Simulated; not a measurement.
# AuAg3Te2: results and run times by method

The system is a periodic cell of composition AuAg3Te2. A run at the HSE06 level (24 atoms, 4×4×4 k mesh) took 15 min, on 6 threads of an AMD EPYC 9R45 (Zen 5).

Cell: 24 atoms, space group I4_132, edges of 9.065 Å, angles of 109.5°, 23.89 Å³ per atom. Single points with forces, stress, DOS, Bader charges, populations and fields on a grid, computed with an electronic-structure code. Settings: no spin polarisation. Each run used 6 threads of an AMD EPYC 9R45 (Zen 5).
- r²SCAN (plane waves to 500 eV with PAW (an earlier set); 5×5×5 mesh; also bands on a path): 3.0 min; gap 0.31 eV, pressure 0.0 GPa, largest force 0.002 eV/Å
- HSE06 (plane waves to 420 eV with PAW (an earlier set); 4×4×4 mesh; also bands on a path): 15 min; gap 0.60 eV, pressure 0.5 GPa, largest force 0.088 eV/Å
- PBE0 (plane waves to 420 eV with PAW (an earlier set); 4×4×4 mesh): 6.1 min; gap 1.19 eV, pressure 0.5 GPa, largest force 0.093 eV/Å

No ratio to r²SCAN is drawn for HSE06 or PBE0, since the runs differ in settings.

Starting cell: 24 atoms, space group I4_132, edges of 8.989 Å, angles of 109.5°, 23.30 Å³ per atom. Relaxation of cell and atoms, computed with an electronic-structure code. Settings: plane waves to 500 eV with PAW (an earlier set); a 5×5×5 k mesh; no spin polarisation. r²SCAN took 3.0 min on 6 threads of an AMD EPYC 9R45 (Zen 5). Result: relaxed volume 23.89 Å³/atom, gap 0.31 eV.

The HSE06 run was launched with `dft run input.yaml --threads 6 --pin off --max-ram 14336MiB --backend cpu --events-out ev --progress --plain --runs-dir out`.

Times are wall-clock times, each measured once on a host shared with other jobs, which makes it rough. The program was a development build of December 2026, and later builds may differ in speed. Gaps are read on the k mesh, which can miss the band edges. The results hold for the settings shown, and need not be converged.
